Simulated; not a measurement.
# C5H6Cl2O: results and run times by method

C5H6Cl2O (SMILES CCC(C=O)=C(Cl)Cl) has 14 atoms, and is taken here as neutral and with spin multiplicity 1. A run at the CCSD(T)/def2-SVP level (150 basis functions) needed 50 s, on 4 threads of an Arm Neoverse V1.

Neighbour distances: C–Cl 1.73 to 1.74 Å, C–O 1.21 Å, C–C 1.35 to 1.53 Å, C–H 1.10 to 1.11 Å. Single points, computed with an electronic-structure code. Each run used 4 threads of an Arm Neoverse V1.
- MP2 (def2-TZVPP, 354 functions; 16 frozen orbitals): 16 s; energy −1188.21419 hartree, correlation energy −1.43219 hartree
- CCSD(T) (def2-SVP, 150 functions; 16 frozen orbitals): 50 s; energy −1187.39692 hartree, correlation energy −1.23605 hartree

No ratio is drawn from the two times, since the runs differ in settings.

Another geometry was used too. Neighbour distances: C–Cl 1.70 to 1.72 Å, C–O 1.20 Å, C–C 1.35 to 1.53 Å, C–H 1.09 to 1.11 Å. Single point, run with an electronic-structure code. Settings: def2-SVP (150 functions); no search from other starts. r²SCAN-D4 took 3.3 s on 4 threads of an Arm Neoverse V1. Result: energy −1189.03557 hartree.

The CCSD(T)/def2-SVP run was launched with `dft run input.yaml --threads 4 --pin off --max-ram 7830MiB --events-out events.jsonl --progress --plain --runs-dir runs`.

Each time is the wall time of a single run on a shared host, where other jobs can slow it. The times of the program are those of a development build of December 2026. Unless noted, its times include a search for a lower state from other starts. The results hold for the settings shown, and need not be converged.
